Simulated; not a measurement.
# BSi2H4Cl: results and run times by method

BSi2H4Cl (SMILES B[SiH]=[SiH]Cl) has 8 atoms, and is taken here as neutral and with spin multiplicity 1. A run at the CCSD(T)/def2-SVP level (88 basis functions) needed 4.5 s, on 1 thread of an Intel Xeon 6975P-C (Granite Rapids). Every run below took under ten seconds.

Neighbour distances include: Si–Cl 2.07 Å, Si–Si 2.17 Å, B–Si 1.94 Å, Si–H 1.48 Å. Single points, run with an electronic-structure code. Each one ran with 1 thread of an Intel Xeon 6975P-C (Granite Rapids).
- MP2 (def2-TZVPP, 213 functions; 16 frozen orbitals): 8.1 s; energy −1064.90185 hartree, correlation energy −0.52306 hartree
- CCSD(T) (def2-SVP, 88 functions; 16 frozen orbitals): 4.5 s; energy −1064.46402 hartree, correlation energy −0.47651 hartree

No cost ratio is given, since the runs differ in settings.

Another geometry was used too. Neighbour distances include: Si–Cl 2.04 Å, Si–Si 2.22 Å, B–Si 1.88 Å, Si–H 1.46 to 1.48 Å. Single point, run with an electronic-structure code. Settings: def2-SVP (88 functions); no search from other starts. r²SCAN-D4 took 1.5 s on 1 thread of an Intel Xeon 6975P-C (Granite Rapids). Result: energy −1065.95383 hartree, HOMO–LUMO gap 2.09 eV.

The CCSD(T)/def2-SVP run was launched with `dft run input.yaml --threads 1 --pin off --max-ram 2610MiB --events-out events.jsonl --progress --plain --runs-dir runs`.

Each time is the wall time of a single run on a host shared with other jobs, which makes it rough. The program was a development build of December 2026, and later builds may differ in speed. Unless noted, its times include a search for a lower state from other starts. The results hold for the settings shown, and need not be converged.
